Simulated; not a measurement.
GeSi2H6O2 at 11 levels of theory: results, times and hardware

GeSi2H6O2 (SMILES [SiH3][O][Ge][O][SiH3]) has 11 atoms, and is taken here as neutral and with spin multiplicity 1. A run at the CCSD(T)/def2-TZVPP level (278 basis functions) finished in 10 s, on one NVIDIA H100 GPU and 2 threads of an AMD EPYC 7R13 (Zen 3). Every run below took under a minute.

Neighbour distances: Ge–O 1.77 to 1.79 Å, Si–O 1.64 to 1.65 Å, Si–H 1.48 to 1.49 Å. Single points, computed with an electronic-structure code. Each one ran with one NVIDIA H100 GPU and 2 threads of an AMD EPYC 7R13 (Zen 3).

Method     Basis                       Energy (hartree)  Correlation energy (hartree)  HOMO–LUMO gap (eV)  Dipole (D)  Wall time  Notes
LDA        def2-TZVPP (278 functions)  −2803.66412       –                             3.89                –           4.5 s
revPBE-D4  def2-TZVPP (278 functions)  −2809.94569       –                             3.97                –           3.4 s
B97M-V     def2-TZVPP (278 functions)  −2809.67641       –                             4.36                –           5.5 s
r²SCAN-D4  def2-TZVPP (278 functions)  −2810.12454       –                             4.30                1.07        3.8 s      also forces
BHLYP-D4   def2-TZVPP (278 functions)  −2810.18970       –                             7.86                –           8.0 s
HSE06-D4   def2-TZVPP (278 functions)  −2809.57102       –                             5.15                –           7.0 s
PBE0-D4    def2-TZVPP (278 functions)  −2809.59122       –                             5.92                –           3.5 s
PBE-QIDH   def2-TZVPP (278 functions)  −2809.06850       –                             –                   –           9.0 s      21 frozen orbitals
MP2        def2-QZVPP (523 functions)  −2808.02961       −1.27195                      –                   –           11 s       21 frozen orbitals
RPA@PBE    def2-TZVPP (278 functions)  −2808.16152       −1.56607                      –                   –           9.5 s      21 frozen orbitals
CCSD(T)    def2-TZVPP (278 functions)  −2807.71415       −1.02530                      –                   –           10 s       21 frozen orbitals

No ratio to LDA/def2-TZVPP is drawn for the higher levels, because of different settings or a GPU on a shared host.

The CCSD(T)/def2-TZVPP run was launched with:
    dft run in.yaml --threads 2 --pin off --events-out ev --progress --plain --max-ram 32768MiB --backend cuda --devices 0, --max-vram 18GiB

Times are wall-clock times, each measured once on a shared host, where other jobs can slow it. Other jobs may have used the GPU too. The program was a development build of December 2026, and later builds may differ in speed. Unless noted, its times include a search for a lower state from other starts. The results hold for the settings shown, and need not be converged.
